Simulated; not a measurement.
# Timings for SnTeO3: PBE and r²SCAN

The system is a crystal of composition SnTeO3. A run at the r²SCAN level (5 atoms, 6×6×6 k mesh) took 7.9 s, on 1 thread of an AMD EPYC 9R45 (Zen 5).

Starting cell: 5 atoms, space group R3m, edges of 4.276 Å, angles of 88.8°, 15.63 Å³ per atom. Relaxation of cell and atoms, computed with an electronic-structure code. Settings: plane waves to 420 eV with PAW; a 3×3×3 k mesh; no spin polarisation. PBE took 11 s on 1 thread of an AMD EPYC 9R45 (Zen 5). Result: relaxed volume 20.02 Å³/atom, gap 2.98 eV.

Another cell: 5 atoms, space group R3m, edges of 4.857 Å, angles of 76.3°, 21.24 Å³ per atom. Single point with forces and stress, run with an electronic-structure code. Settings: plane waves to 500 eV with PAW; a 6×6×6 k mesh; no spin polarisation. r²SCAN took 7.9 s on 1 thread of an AMD EPYC 9R45 (Zen 5). Result: gap 2.43 eV, pressure −3.4 GPa, largest force 0.723 eV/Å.

The forces show that the atoms are well away from equilibrium.

The r²SCAN run was launched with `dft run input.yaml --threads 1 --pin off --max-ram 2560MiB --backend cpu --events-out ev --progress --plain --runs-dir out`.

Each time is the wall time of a single run on a shared host, where other jobs can slow it. The program was a development build of December 2026, and later builds may differ in speed. Gaps are read on the k mesh, which can miss the band edges. The results hold for the settings shown, and need not be converged.
